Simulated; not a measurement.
# What HF and r²SCAN cost for C3H9NSi3

C3H9NSi3 (SMILES N#CC1C[SiH]1[SiH2][SiH3]) has 16 atoms, and is taken here as neutral and with spin multiplicity 1. A run at the r²SCAN-D4/def2-SVP level (155 basis functions) needed 2.0 s, on 4 threads of an Arm Neoverse V2. Every run below took under ten seconds.

Neighbour distances include: Si–Si 2.31 to 2.32 Å, Si–C 1.89 to 1.93 Å, C–N 1.15 Å, C–C 1.40 to 1.53 Å. Single points, run with an electronic-structure code. Each one ran with 4 threads of an Arm Neoverse V2.
- r²SCAN-D4 (def2-SVP, 155 functions; no search from other starts): 2.0 s; energy −1042.32005 hartree
- HF (STO-3G, 56 functions): 0.22 s; energy −1027.97720 hartree

No ratio is drawn from the two times, since the runs differ in settings.

The r²SCAN-D4/def2-SVP run was launched with `dft run input.yaml --threads 4 --pin off --max-ram 7830MiB --events-out events.jsonl --progress --plain --runs-dir runs`.

Times are wall-clock times, each measured once on a shared host, where other jobs can slow it. The times of the program are those of a development build of December 2026. Unless noted, its times include a search for a lower state from other starts. The results hold for the settings shown, and need not be converged.
